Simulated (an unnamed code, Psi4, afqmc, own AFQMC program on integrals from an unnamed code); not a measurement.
# InBr2Cl: PBE, AFQMC/CISD and more

InBr2Cl (SMILES [Cl][In]([Br])[Br]) has 4 atoms, and is taken here as neutral and with spin multiplicity 1.

Neighbour distances: In–Br 2.43 Å, In–Cl 2.30 Å. Single points, computed with the unnamed code. Settings: core potential. Each run used 4 threads of an AMD EPYC 9R45 (Zen 5).

| Method | Basis | Energy (hartree) | Correlation energy (hartree) | HOMO–LUMO gap (eV) | Dipole (D) | Wall time | Notes |
| --- | --- | --- | --- | --- | --- | --- | --- |
| LDA | def2-TZVPP (188 functions) | −5789.91091 | – | 3.62 | – | 0.40 s |  |
| revPBE-D4 | def2-TZVPP (188 functions) | −5798.35559 | – | 3.83 | – | 0.60 s |  |
| B97M-V | def2-TZVPP (188 functions) | −5797.78544 | – | 4.38 | – | 2.2 s |  |
| r²SCAN-D4 | def2-TZVPP (188 functions) | −5798.84230 | – | 4.28 | 0.42 | 1.5 s | also forces |
| HSE06-D4 | def2-TZVPP (188 functions) | −5798.08781 | – | 5.13 | – | 1.3 s |  |
| PBE0-D4 | def2-TZVPP (188 functions) | −5798.08753 | – | 5.90 | – | 1.1 s |  |
| r²SCAN0-D4 | def2-TZVPP (188 functions) | −5798.80446 | – | 6.22 | – | 1.9 s |  |
| PBE-QIDH | def2-TZVPP (188 functions) | −5797.17933 | – | – | – | 1.8 s | 27 frozen orbitals |
| MP2 | def2-QZVPP (330 functions) | −5795.69692 | −1.84417 | – | – | 4.4 s | 27 frozen orbitals |
| RPA@PBE | def2-TZVPP (188 functions) | −5795.14739 | −1.47403 | – | – | 1.6 s | 27 frozen orbitals |
| CCSD(T) | def2-TZVPP (188 functions) | −5794.79071 | −1.05062 | – | – | 12 s | 27 frozen orbitals |

With matching settings and hardware, PBE-QIDH/def2-TZVPP took about 0.78 times as long as B97M-V/def2-TZVPP, RPA@PBE/def2-TZVPP about 0.71 times and CCSD(T)/def2-TZVPP about 5.1 times. A ratio under one can come from fewer iterations or a quieter host. No ratio to B97M-V/def2-TZVPP is drawn for MP2/def2-QZVPP, since the runs differ in settings.

Another geometry was used too. Neighbour distances: In–Br 2.46 Å, In–Cl 2.33 Å. Single point, run with afqmc (an in-house AFQMC program). Settings: def2-TZVP (183 functions); 24 correlated electrons; integrals made beforehand. AFQMC/CISD (phaseless, with the CISD trial state; statistical error 0.34 millihartree) result: energy −5794.37234 hartree.

Neighbour distances at the start: In–Br 2.48 to 2.49 Å, In–Cl 2.29 Å. Geometry optimisations, run with the unnamed code. Settings: core potential.

| Method | Basis | Energy (hartree) | Dipole (D) | Wall time | Hardware |
| --- | --- | --- | --- | --- | --- |
| PBE0 | def2-SVP (108 functions) | −5797.28940 | 0.46 | 6.0 s | 1 × NVIDIA H100 + 1 thread, AMD EPYC 7R13 (Zen 3) |
| PBE0-D4 | def2-TZVP (183 functions) | −5798.08749 | 0.43 | 9.0 s | 4 threads, AMD EPYC 9R45 (Zen 5) |

No ratio is drawn from the two times, since the runs differ in hardware and settings.

Neighbour distances: In–Br 2.43 Å, In–Cl 2.30 Å. Single points, run with Psi4 1.11. Settings: density fitting; core potential. Hardware for each run: 2 threads of an Intel Xeon 6975P-C (Granite Rapids).

| Method | Basis | Energy (hartree) | Correlation energy (hartree) | HOMO–LUMO gap (eV) | Dipole (D) | Notes |
| --- | --- | --- | --- | --- | --- | --- |
| PBE-D4 | def2-TZVPP (188 functions) | −5797.87202 | – | 3.76 | 0.38 |  |
| r²SCAN-D4 | def2-TZVPP (188 functions) | −5798.84274 | – | 4.27 | 0.37 |  |
| ωB97M-V | def2-TZVPP (188 functions) | −5798.46973 | – | 10.03 | 0.34 |  |
| MP2 | def2-QZVPP (330 functions) | −5795.69626 | −1.84370 | – | – | 27 frozen orbitals; density fitting for correlation |
| CCSD(T) | def2-TZVPP (188 functions) | −5794.79165 | −1.05173 | – | – | 27 frozen orbitals; density fitting for correlation |

No ratio to PBE-D4/def2-TZVPP is drawn for the higher levels, since the runs differ in settings.

The AFQMC/CISD/def2-TZVP run was launched with `afqmc ham --method phaseless --trial cisd --walkers 1100 --populations 20 --least-time 60 --time-step 0.005 --steps-per-block 50 --equilibration-blocks 28 --max-blocks 4000 --target-error 0.0003 --factor-cut 1e-05 --seed 1036 --release-times 0.21,0.42,0.63,0.9 --release-step 0.03 --release-every 5 --taylor-order 6`.

Times are wall-clock times, each measured once on a shared host, where other jobs can slow it. Other jobs may have used the GPU too. The times of the unnamed code are those of a development build of December 2026. Unless noted, its times include a search for a lower state from other starts. The results hold for the settings shown, and need not be converged.
